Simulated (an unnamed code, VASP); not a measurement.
# The cost of calculations on InP

The system is a crystal of composition InP. A run at the HSE06 level (4 atoms, 6×6×2 k mesh) needed 22 min in VASP, on one NVIDIA H100 GPU and 1 MPI rank on an Intel Xeon Platinum 8481C (Sapphire Rapids).

Cell: 4 atoms, space group P6_3/mmc, edges of 4.393, 4.393 and 5.973 Å, angles of 90°, 90° and 120°, 24.96 Å³ per atom. Single points with forces and stress, run with VASP 6.6.1. Settings: plane waves to 520 eV with PAW (In_d, P); no spin polarisation.
- PBE (6×6×4 mesh): 60 s with 1 MPI rank on an Intel Xeon Platinum 8259CL (Cascade Lake); no gap, pressure 1.6 GPa
- r²SCAN (6×6×4 mesh; also fields on a grid): 5.4 min with 1 MPI rank on an Intel Xeon Platinum 8259CL (Cascade Lake); no gap, pressure −0.1 GPa
- HSE06 (6×6×2 mesh): 22 min on one NVIDIA H100 GPU and 1 MPI rank on an Intel Xeon Platinum 8481C (Sapphire Rapids); gap 0.37 eV, pressure −0.3 GPa

No ratio to PBE is drawn for r²SCAN or HSE06, since the runs differ in hardware or settings. The times of r²SCAN and HSE06 include a first step with PBE, which took 63 s and 43 s.

Starting cell: 4 atoms, space group P6_3/mmc, edges of 4.431, 4.431 and 5.746 Å, angles of 90°, 90° and 120°, 24.43 Å³ per atom. Relaxation of cell and atoms, run with the unnamed code. Further output: fields on a grid. Settings: plane waves to 500 eV with PAW; a 6×6×4 k mesh; no spin polarisation; r²SCAN+rVV10. Result: relaxed volume 24.65 Å³/atom, no gap.

Each step of the HSE06 run was launched with `mpirun -np 1 vasp_std > vasp.out`.

Each time is the wall time of a single run on a host shared with other jobs, which makes it rough. Other jobs may have used the GPU too. Gaps are read on the k mesh, which can miss the band edges. Results belong to these settings; their convergence is not shown here.
